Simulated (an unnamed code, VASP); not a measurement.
# How long does HSE06 take for LaSi10N16?

The system is a supercell of composition LaSi10N16 with a charge of −4 per cell. A run at the HSE06 level (27 atoms, 1×1×1 shifted k mesh) needed 35 s in the unnamed code, on 8 threads of an Intel Xeon Platinum 8259CL (Cascade Lake).

Cell: 27 atoms, edges of 7.663, 7.663 and 5.852 Å, angles of 90°, 90° and 120°, 11.02 Å³ per atom. Single points with forces, computed with the unnamed code. Settings: a 1×1×1 shifted k mesh; spin-polarised; total moment held. Hardware for each run: 8 threads of an Intel Xeon Platinum 8259CL (Cascade Lake).
- LDA (plane waves to 420 eV with PAW (an earlier set)): 6.2 s; gap 1.00 eV, largest force 0.379 eV/Å, net moment 1.00 μB
- PBEsol (plane waves to 420 eV with PAW (an earlier set)): 6.2 s; gap 1.23 eV, largest force 0.142 eV/Å, net moment 1.00 μB
- r²SCAN (plane waves to 500 eV with PAW (an earlier set)): 11 s; gap 2.18 eV, largest force 0.505 eV/Å, net moment 1.00 μB
- HSE06 (plane waves to 420 eV with PAW (an earlier set)): 35 s; gap 3.26 eV, largest force 0.519 eV/Å, net moment 1.00 μB

No ratio to LDA is drawn for r²SCAN or HSE06, because of different settings or searches for a lower state. The gap is 2.26 eV wider with HSE06 than with LDA.

Cell: 27 atoms, edges of 7.663, 7.663 and 5.852 Å, angles of 90°, 90° and 120°, 11.02 Å³ per atom. Its atoms' positions may differ from those above. Single points with forces, stress and populations, computed with VASP 6.6.1. Settings: plane waves to 520 eV with PAW (La, N, Si); a 1×1×1 k mesh; spin-polarised; total moment held. Each run used one NVIDIA H100 GPU and 1 MPI rank on an AMD EPYC 7R13 (Zen 3).
- PBE: largest force 0.045 eV/Å, net moment 1.00 μB
- r²SCANh (PRECFOCK = Fast; also fields on a grid): largest force 0.673 eV/Å, net moment 1.00 μB

The HSE06 run was launched with `dft run input.yaml --threads 8 --pin off --max-ram 18841MiB --backend cpu --events-out ev --progress --plain --runs-dir out`.

Each time is the wall time of a single run on a shared host, where other jobs can slow it. Other jobs may have used the GPU too. The unnamed code was a development build of December 2026, and later builds may differ in speed. With spin, its times can include a search for a lower state. Gaps lie between the cell's highest filled and lowest empty level on the k mesh. The 1×1×1 mesh is coarse, and a denser one would cost more. Results belong to these settings; their convergence is not shown here.
